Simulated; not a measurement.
# C4H5Ga at 2 levels of theory: results, times and hardware

C4H5Ga has 10 atoms, and is taken here as neutral and with spin multiplicity 3, which need not be its ground state. A run at the PBE0/def2-TZVPD level (247 basis functions) took 67 s, on 2 threads of an Intel Xeon Platinum 8488C (Sapphire Rapids).

Neighbour distances: Ga–C 2.06 Å, C–C 1.34 to 1.46 Å, C–H 1.09 to 1.10 Å. Single point, run with an electronic-structure code. Settings: def2-TZVPD (247 functions); unrestricted. PBE0 took 67 s on 2 threads of an Intel Xeon Platinum 8488C (Sapphire Rapids). Result: energy −2079.74697 hartree.

Another geometry was used too. Neighbour distances: Ga–C 2.19 Å, C–C 1.33 to 1.44 Å, C–H 1.08 to 1.09 Å. Single point, computed with an electronic-structure code. Settings: def2-SVP (113 functions); unrestricted; no search from other starts. r²SCAN-D4 took 3.3 s on 2 threads of an Intel Xeon Platinum 8488C (Sapphire Rapids). Result: energy −2079.66582 hartree.

The PBE0/def2-TZVPD run was launched with `dft run input.yaml --threads 2 --pin off --max-ram 4350MiB --events-out events.jsonl --progress --plain --runs-dir runs`.

Each time is the wall time of a single run on a host shared with other jobs, which makes it rough. The program was a development build of December 2026, and later builds may differ in speed. Unless noted, its times include a search for a lower state from other starts. Results belong to these settings; their convergence is not shown here.
